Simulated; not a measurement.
# How long does PBE0 take for BNH6SO2?

BNH6SO2 has 11 atoms, and is taken here as neutral and with spin multiplicity 1. A geometry optimisation at the PBE0-D4/def2-SVP level (104 basis functions) finished in 30 s, on 2 threads of an Arm Neoverse V2. Every run below took under a minute.

Neighbour distances at the start include: B–O 1.37 to 1.39 Å, B–N 1.42 Å, S–H 1.35 to 1.38 Å, O–H 0.96 Å. No bond of normal length joins BNH4O2 and H2S, which come within 2.21 Å. Geometry optimisation, computed with an electronic-structure code. Settings: def2-SVP (104 functions). PBE0-D4 took 30 s on 2 threads of an Arm Neoverse V2. Result: energy −631.30460 hartree, dipole 4.47 D.

Neighbour distances at the start include: B–O 1.36 to 1.38 Å, B–N 1.49 Å, S–H 1.35 to 1.38 Å, O–H 0.96 to 0.97 Å. No bond of normal length joins BNH4O2 and H2S, which come within 2.26 Å. Geometry optimisation, run with an electronic-structure code. Settings: def2-SVP (104 functions). r²SCAN-D4 took 41 s on 4 threads of an Arm Neoverse V2. Result: energy −631.55569 hartree, dipole 0.57 D.

The PBE0-D4 run was launched with `dft run input.yaml --threads 2 --pin off --max-ram 3072MiB --backend cpu --events-out ev --progress --plain --runs-dir out`.

Each time is the wall time of a single run on a shared host, where other jobs can slow it. The program was a development build of December 2026, and later builds may differ in speed. Unless noted, its times include a search for a lower state from other starts. The results hold for the settings shown, and need not be converged.
